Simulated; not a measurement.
# What PBEsol and r²SCAN cost for Tl3As3Te

The system is a crystal of composition Tl3As3Te. A relaxation of cell and atoms at the r²SCAN+rVV10 level (7 atoms, 6×6×4 k mesh) needed 7.1 min, on 4 threads of an Arm Neoverse V1. Every run below took under ten minutes.

Starting cell: 7 atoms, space group Cm, edges of 7.136, 7.136 and 7.240 Å, angles of 94.6°, 94.6° and 35.4°, 30.41 Å³ per atom. Relaxation of cell and atoms, computed with an electronic-structure code. Settings: plane waves to 500 eV with PAW; a 6×6×4 k mesh; no spin polarisation. r²SCAN+rVV10 took 7.1 min on 4 threads of an Arm Neoverse V1. Result: relaxed volume 31.10 Å³/atom, no gap.

Starting cell: 7 atoms, edges of 7.087, 7.096 and 7.203 Å, angles of 94.8°, 95.1° and 34.9°, 29.47 Å³ per atom. Relaxation of cell and atoms, computed with an electronic-structure code. Settings: plane waves to 420 eV with PAW; a 4×4×4 k mesh; no spin polarisation. PBEsol took 4.0 min on 4 threads of an Arm Neoverse V1. Result: relaxed volume 28.76 Å³/atom, no gap.

The r²SCAN+rVV10 run was launched with `dft run input.yaml --threads 4 --pin off --max-ram 4608MiB --backend cpu --events-out ev --progress --plain --runs-dir out`.

Times are wall-clock times, each measured once on a host shared with other jobs, which makes it rough. The program was a development build of December 2026, and later builds may differ in speed. Results belong to these settings; their convergence is not shown here.
